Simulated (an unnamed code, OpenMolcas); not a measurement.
# The cost of calculations on C8H16

C8H16 (SMILES CCCC1CCCC1) has 24 atoms, and is taken here as neutral and with spin multiplicity 3, which need not be its ground state. A run at the B3LYP-D4/def2-TZVP level (344 basis functions) took 2.7 min in the unnamed code, on 4 threads of an Arm Neoverse V1.

Neighbour distances: C–C 1.52 to 1.55 Å, C–H 1.09 to 1.10 Å. Single point with forces, run with the unnamed code. Settings: def2-TZVP (344 functions); unrestricted. B3LYP-D4 took 2.7 min on 4 threads of an Arm Neoverse V1. Result: energy −314.34432 hartree, dipole 1.50 D.

Another geometry was used too. Neighbour distances: C–C 1.52 to 1.54 Å, C–H 1.09 to 1.10 Å. Single point, computed with OpenMolcas 26.06. Settings: 6-31G (104 functions); unrestricted; MN15-L. Result: energy −313.71302 hartree, dipole 2.31 D.

The B3LYP-D4/def2-TZVP run was launched with `dft run input.yaml --threads 4 --pin off --max-ram 11264MiB --backend cpu --events-out ev --progress --plain --runs-dir out`.

Times are wall-clock times, each measured once on a shared host, where other jobs can slow it. The times of the unnamed code are those of a development build of December 2026. Unless noted, its times include a search for a lower state from other starts. The results hold for the settings shown, and need not be converged.
